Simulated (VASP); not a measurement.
# How long does r²SCAN take for MgAu3?

The system is a crystal of composition MgAu3. A relaxation of cell and atoms at the r²SCAN-D4 level (4 atoms, 7×7×7 k mesh) took 5.4 min in VASP, with 1 MPI rank on an AMD EPYC (Zen 5).

Starting cell: 4 atoms, space group Pm-3m, edges of 4.107 Å, angles of 90°, 17.31 Å³ per atom. Relaxations of cell and atoms, computed with VASP 6.6.1. Settings: a 7×7×7 k mesh; no spin polarisation. Each one ran with 1 MPI rank on an AMD EPYC (Zen 5).
- LDA (plane waves to 600 eV with PAW (Au, Mg)): 53 s; relaxed volume 16.42 Å³/atom, no gap
- PBEsol (plane waves to 600 eV with PAW (Au, Mg)): 65 s; relaxed volume 16.88 Å³/atom, no gap
- r²SCAN-D4 (plane waves to 660 eV with PAW (Au, Mg)): 5.4 min; relaxed volume 17.07 Å³/atom, no gap

No ratio to LDA is drawn for r²SCAN-D4, since the runs differ in settings. The time of r²SCAN-D4 includes a first relaxation with PBE, which took 53 s.

Each step of the r²SCAN-D4 run was launched with `mpirun -np 1 vasp_std > vasp.out`.

Each time is the wall time of a single run on a host shared with other jobs, which makes it rough. The results hold for the settings shown, and need not be converged.
